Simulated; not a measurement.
What PBE and r²SCAN cost for Hf2NO2

The system is a slab of composition Hf2NO2. A run at the r²SCAN level (5 atoms, 12×12×1 k mesh) finished in 2.2 min, on 1 thread of an Intel Xeon at 2.5 GHz (Skylake/Cascade Lake).

Cell: 5 atoms, edges of 3.214, 3.214 and 34.000 Å, angles of 90°, 90° and 120°. Single points with forces and stress, run with an electronic-structure code. Settings: a 12×12×1 k mesh; no spin polarisation.

Method      Basis                         Gap (eV)  Largest force (eV/Å)  Wall time  Hardware                                                Notes
PBE-D3(BJ)  PAW (an earlier set), 420 eV  none      0.003                 22 s       1 thread, Arm Neoverse V2
r²SCAN      PAW, 500 eV                   none      0.326                 2.2 min    1 thread, Intel Xeon at 2.5 GHz (Skylake/Cascade Lake)  also bands on a path, populations and fields on a grid

No ratio is drawn from the two times, since the runs differ in hardware and settings.

The r²SCAN run was launched with:
    dft run input.yaml --threads 1 --pin off --max-ram 2560MiB --backend cpu --events-out ev --progress --plain --runs-dir out

Times are wall-clock times, each measured once on a host shared with other jobs, which makes it rough. The times of the program are those of a development build of December 2026. Results belong to these settings; their convergence is not shown here.
